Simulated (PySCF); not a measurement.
# C6H14P: results and run times by method

C6H14P (SMILES C=C[PH2+]C(C)(C)C) has 21 atoms, and is taken here with a charge of +1 and with spin multiplicity 1. A TDDFT calculation at the PBE0/def2-SVPD level (256 basis functions) took 58 s in PySCF, on 1 thread of an Arm Neoverse V1. Every run below took under a minute.

Neighbour distances: C–P 1.79 to 1.85 Å, C–C 1.33 to 1.53 Å, P–H 1.38 Å, C–H 1.08 to 1.09 Å. TDDFT calculations with polarisability, run with PySCF 2.14.0 (with in-house routines). Settings: def2-SVPD (256 functions); density fitting. Each one ran with 1 thread of an Arm Neoverse V1.
- PBE0 (6 singlets and 2 triplets; also fields on a grid): 58 s; lowest singlet excitation 6.78 eV, HOMO–LUMO gap 7.36 eV
- mPW1PW91 (3 singlets and 2 triplets): 44 s; lowest singlet excitation 6.80 eV, HOMO–LUMO gap 7.37 eV

No cost ratio is given, since the runs differ in settings.

Each time is the wall time of a single run on a host shared with other jobs, which makes it rough. Results belong to these settings; their convergence is not shown here.
